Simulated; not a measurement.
# C7H6N2: results and run times by method

C7H6N2 (SMILES Cc1ccc(C#N)cn1) has 15 atoms, and is taken here as neutral and with spin multiplicity 3, which need not be its ground state. A run at the PBE0/def2-SVPD level (228 basis functions) needed 20 s, on 4 threads of an Arm Neoverse V1.

Neighbour distances: C–N 1.16 to 1.34 Å, C–C 1.38 to 1.50 Å, C–H 1.09 to 1.10 Å. Single point, computed with an electronic-structure code. Settings: def2-SVPD (228 functions); unrestricted. PBE0 took 20 s on 4 threads of an Arm Neoverse V1. Result: energy −379.00098 hartree.

Another geometry was used too. Neighbour distances: C–N 1.15 to 1.33 Å, C–C 1.38 to 1.49 Å, C–H 1.08 to 1.09 Å. Single point, run with an electronic-structure code. Settings: def2-SVP (156 functions); unrestricted; no search from other starts. r²SCAN-D4 took 6.3 s on 4 threads of an Arm Neoverse V1. Result: energy −379.21067 hartree.

The PBE0/def2-SVPD run was launched with `dft run input.yaml --threads 4 --pin off --max-ram 7830MiB --events-out events.jsonl --progress --plain --runs-dir runs`.

Times are wall-clock times, each measured once on a host shared with other jobs, which makes it rough. The program was a development build of December 2026, and later builds may differ in speed. Unless noted, its times include a search for a lower state from other starts. The results hold for the settings shown, and need not be converged.
